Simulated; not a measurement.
# The cost of calculations on C2H8NSc

C2H8NSc (SMILES [CH3][Sc]([CH3])[NH2]) has 12 atoms, and is taken here as neutral and with spin multiplicity 3, which need not be its ground state. A run at the CCSD(T)/def2-SVP level (113 basis functions) took 50 s, on 2 threads of an Intel Xeon Platinum 8488C (Sapphire Rapids). Every run below took under a minute.

Neighbour distances: Sc–N 1.96 Å, Sc–C 2.31 Å, N–H 1.02 Å, C–H 1.10 Å. Single points, run with an electronic-structure code. Settings: unrestricted. Each run used 2 threads of an Intel Xeon Platinum 8488C (Sapphire Rapids).
- MP2 (def2-TZVPP, 269 functions; 8 frozen orbitals): 58 s; energy −895.43897 hartree, correlation energy −0.85866 hartree
- CCSD(T) (def2-SVP, 113 functions; 8 frozen orbitals): 50 s; energy −895.07818 hartree, correlation energy −0.75769 hartree

No ratio is drawn from the two times, since the runs differ in settings. The T1 diagnostic reaches 0.061, so coupled cluster is less dependable here than usual.

Another geometry was used too. Neighbour distances: Sc–N 1.98 Å, Sc–C 2.20 Å, N–H 1.01 Å, C–H 1.10 Å. Single points, run with an electronic-structure code. Settings: unrestricted. Each run used 4 threads of an Arm Neoverse V1.
- revPBE0 (cc-pVTZ-DK, 270 functions): 23 s; energy −899.92138 hartree
- B2PLYP (cc-pVTZ, 270 functions; 8 frozen orbitals; density fitting): 38 s; energy −896.16474 hartree

No cost ratio is given, since the runs differ in settings.

The CCSD(T)/def2-SVP run was launched with `dft run input.yaml --threads 2 --pin off --max-ram 5220MiB --events-out events.jsonl --progress --plain --runs-dir runs`.

Each time is the wall time of a single run on a shared host, where other jobs can slow it. The times of the program are those of a development build of December 2026. Unless noted, its times include a search for a lower state from other starts. Results belong to these settings; their convergence is not shown here.
